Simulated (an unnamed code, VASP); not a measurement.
# HfGe: results and run times by method

The system is a crystal of composition HfGe. A run at the HSE06 level (2 atoms, 4×4×4 k mesh) finished in 7.0 min in VASP, with 1 MPI rank on an Intel Xeon.

Cell: 2 atoms, space group P-6m2, edges of 3.934, 3.934 and 3.510 Å, angles of 90°, 90° and 120°, 23.51 Å³ per atom. Single points with forces and stress, run with VASP 6.6.1.

| Method | Basis | k mesh | Gap (eV) | Pressure (GPa) | Wall time | Hardware | Notes |
| --- | --- | --- | --- | --- | --- | --- | --- |
| PBE | PAW (Ge_d, Hf_pv), 520 eV | 8×8×8 | none | 37.0 | 28 s | 1 MPI rank, Intel Xeon Platinum 8488C (Sapphire Rapids) | no spin polarisation; also fields on a grid |
| r²SCAN+SOC | PAW (Ge_d, Hf_pv), 520 eV | 7×7×6 | – | 36.5 | 16 min | 1 MPI rank, virtual AMD Turin | noncollinear spin; also populations |
| HF | PAW (Ge_d, Hf_pv), 520 eV | 4×4×4 | 4.32 | 50.2 | 23 min | 1 MPI rank, Intel Xeon Platinum 8375C (Ice Lake) | no spin polarisation; also fields on a grid |
| HSE06 | PAW (Ge_d, Hf_pv), 410 eV | 4×4×4 | none | 37.0 | 7.0 min | 1 MPI rank, Intel Xeon | no spin polarisation |
| r²SCAN0 | PAW (Ge_d, Hf_pv), 520 eV | 4×4×4 | none | 37.7 | 7.7 min | 1 MPI rank, Intel Xeon 6975P-C (Granite Rapids) | no spin polarisation |
| r²SCAN50 | PAW (Ge_d, Hf_pv), 520 eV | 4×4×4 | none | 37.3 | 7.8 min | 1 MPI rank, Intel Xeon 6975P-C (Granite Rapids) | no spin polarisation |

No ratio to PBE is drawn for the higher levels, since the runs differ in hardware and settings. The times of r²SCAN+SOC, HF, HSE06, r²SCAN0 and r²SCAN50 include a first step with PBE, which took 2.6 min, 11 s, 5.4 s, 5.5 s and 4.9 s. A busy host probably lengthened the run of r²SCAN+SOC.

The starting cell is the same as above. Relaxations of cell and atoms, run with the unnamed code. Further output: fields on a grid. Settings: plane waves to 420 eV with PAW; a 4×4×4 k mesh; no spin polarisation. Each run used one NVIDIA H100 GPU and 2 threads of an AMD EPYC 7R13 (Zen 3).

| Method | Relaxed volume (Å³/atom) | Gap (eV) |
| --- | --- | --- |
| HF | 33.29 | 4.85 |
| PBEsol0 | 27.51 | none |

Each step of the HSE06 run was launched with `mpirun -np 1 vasp_std > vasp.out`.

Each time is the wall time of a single run on a shared host, where other jobs can slow it. Gaps are read on the k mesh, which can miss the band edges. The 4×4×4 mesh is coarse, and a denser one would cost more. The results hold for the settings shown, and need not be converged.
